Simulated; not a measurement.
# How long does r²SCAN take for CH5AlSiZn?

CH5AlSiZn has 9 atoms, and is taken here as neutral and with spin multiplicity 1. A run at the r²SCAN-D4/def2-SVP level (106 basis functions) needed 2.7 s, on 2 threads of an Intel Xeon Platinum 8259CL (Cascade Lake). Every run below took under ten seconds.

Neighbour distances include: Zn–Si 2.47 Å, Zn–Al 2.76 Å, Al–Si 2.43 Å, Si–C 1.96 Å. Single points, run with an electronic-structure code. Each one ran with 2 threads of an Intel Xeon Platinum 8259CL (Cascade Lake).

| Method | Basis | Energy (hartree) | HOMO–LUMO gap (eV) | Wall time | Notes |
| --- | --- | --- | --- | --- | --- |
| r²SCAN-D4 | def2-SVP (106 functions) | −2351.79856 | 1.36 | 2.7 s | no search from other starts |
| HF | STO-3G (46 functions) | −2322.10198 | – | 3.6 s |  |

No ratio is drawn from the two times, since the runs differ in settings.

The r²SCAN-D4/def2-SVP run was launched with `dft run input.yaml --threads 2 --pin off --max-ram 4350MiB --events-out events.jsonl --progress --plain --runs-dir runs`.

Times are wall-clock times, each measured once on a host shared with other jobs, which makes it rough. The times of the program are those of a development build of December 2026. Unless noted, its times include a search for a lower state from other starts. The results hold for the settings shown, and need not be converged.
